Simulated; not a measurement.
# The cost of calculations on AlBSiH5O

AlBSiH5O has 9 atoms, and is taken here with a charge of +1 and with spin multiplicity 1. A run at the CCSD(T)/def2-TZVPP level (216 basis functions) needed 25 s, on 2 threads of an Intel Xeon 6975P-C (Granite Rapids). Every run below took under a minute.

Neighbour distances include: Al–Si 2.44 Å, Al–O 1.88 Å, B–O 1.22 Å, Si–H 1.48 Å. Single points, computed with an electronic-structure code. Settings: def2-TZVPP (216 functions). Each run used 2 threads of an Intel Xeon 6975P-C (Granite Rapids).
- PBE-D4: 1.4 s; energy −634.43359 hartree
- r²SCAN-D4: 2.3 s; energy −634.73704 hartree
- B3LYP-D4: 2.4 s; energy −634.91482 hartree
- PBE0-D4: 2.1 s; energy −634.49318 hartree, HOMO–LUMO gap 5.55 eV
- ωB97M-V: 6.0 s; energy −634.76868 hartree
- CCSD(T) (12 frozen orbitals): 25 s; energy −633.76742 hartree, correlation energy −0.56413 hartree

On like hardware and at like settings, r²SCAN-D4 took about 1.6 times as long as PBE-D4, ωB97M-V about 4.2 times and CCSD(T) about 17 times.

The CCSD(T) run was launched with `dft run in.yaml --threads 2 --pin off --events-out ev --progress --plain --max-ram 4352MiB`.

Times are wall-clock times, each measured once on a host shared with other jobs, which makes it rough. The times of the program are those of a development build of December 2026. Unless noted, its times include a search for a lower state from other starts. The results hold for the settings shown, and need not be converged.
